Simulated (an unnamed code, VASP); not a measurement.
# Timings for CuSi54: PBE and more

The system is a supercell of composition CuSi54 with a charge of +1 per cell.

Cell: 55 atoms, edges of 11.603 Å, angles of 60°, 20.08 Å³ per atom. Single points with forces, run with the unnamed code. Settings: a 2×2×2 shifted k mesh; no spin polarisation. Hardware for each run: 8 threads of an AMD EPYC 7R43 (Zen 3).
- PBE (plane waves to 420 eV with PAW (an earlier set); started from an earlier run; also populations and analysis of states): 11 s; gap 0.57 eV, largest force 0.009 eV/Å
- r²SCAN (plane waves to 500 eV with PAW (an earlier set)): 35 s; gap 0.76 eV, largest force 0.085 eV/Å

No ratio is drawn from the two times, since the runs differ in settings.

The cell is the same as above. Single point with forces, stress and fields on a grid, run with VASP 6.6.1. Settings: plane waves to 400 eV with PAW (Cu, Si); a 1×1×1 shifted k mesh; no spin polarisation; symmetry off; HSE06 (PRECFOCK = Fast) with 1 MPI rank on an Intel Xeon (Emerald Rapids). Result: largest force 0.135 eV/Å.

HSE06 includes a first step with PBE.

Each step of the HSE06 run was launched with `mpirun -np 1 vasp_std > vasp.out`.

Each time is the wall time of a single run on a shared host, where other jobs can slow it. The unnamed code was a development build of December 2026, and later builds may differ in speed. Gaps lie between the cell's highest filled and lowest empty level on the k mesh. The results hold for the settings shown, and need not be converged.
